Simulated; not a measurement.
# The cost of calculations on ZnIn2

The system is a crystal of composition ZnIn2. A run at the r²SCAN level (3 atoms, 10×10×6 k mesh) needed 19 s, on 1 thread of an Arm Neoverse V2. Every run below took under a minute.

Cell: 3 atoms, space group P4/mmm, edges of 3.257, 3.257 and 6.886 Å, angles of 90°, 24.35 Å³ per atom. Single points with forces and stress, run with an electronic-structure code. Settings: a 10×10×6 k mesh; no spin polarisation. Each one ran with 1 thread of an Arm Neoverse V2.
- PBE (plane waves to 420 eV with PAW; also bands on a path, DOS, Bader charges, populations and fields on a grid): 34 s; no gap, pressure 0.0 GPa, largest force 0.002 eV/Å
- r²SCAN (plane waves to 500 eV with PAW): 19 s; no gap, pressure −2.4 GPa, largest force 0.060 eV/Å

No ratio is drawn from the two times, since the runs differ in settings.

The r²SCAN run was launched with `dft run input.yaml --threads 1 --pin off --max-ram 2560MiB --backend cpu --events-out ev --progress --plain --runs-dir out`.

Times are wall-clock times, each measured once on a shared host, where other jobs can slow it. The times of the program are those of a development build of December 2026. The results hold for the settings shown, and need not be converged.
